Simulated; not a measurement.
# What PBE and r²SCAN cost for PtAl3

The system is a crystal of composition PtAl3. A relaxation of cell and atoms at the r²SCAN level (4 atoms, 16×16×16 k mesh) needed 2.1 min, on 1 thread of a virtual AMD Turin (Zen 5). Every run below took under five minutes.

Starting cell: 4 atoms, space group I4/mmm, edges of 4.841 Å, angles of 131.9°, 131.9° and 70.3°, 15.38 Å³ per atom. Relaxations of cell and atoms, run with an electronic-structure code. Settings: a 16×16×16 k mesh; no spin polarisation.

| Method | Basis | Relaxed volume (Å³/atom) | Gap (eV) | Wall time | Hardware | Notes |
| --- | --- | --- | --- | --- | --- | --- |
| PBE | PAW, 420 eV | 15.34 | none | 3.2 min | 1 thread, Intel Xeon at 2.5 GHz (Skylake/Cascade Lake) | also fields on a grid |
| r²SCAN | PAW, 500 eV | 14.93 | none | 2.1 min | 1 thread, virtual AMD Turin (Zen 5) |  |

No ratio is drawn from the two times, since the runs differ in hardware and settings.

The r²SCAN run was launched with `dft run input.yaml --threads 1 --pin off --max-ram 3072MiB --backend cpu --events-out ev --progress --plain --runs-dir out`.

Each time is the wall time of a single run on a host shared with other jobs, which makes it rough. The program was a development build of December 2026, and later builds may differ in speed. Results belong to these settings; their convergence is not shown here.
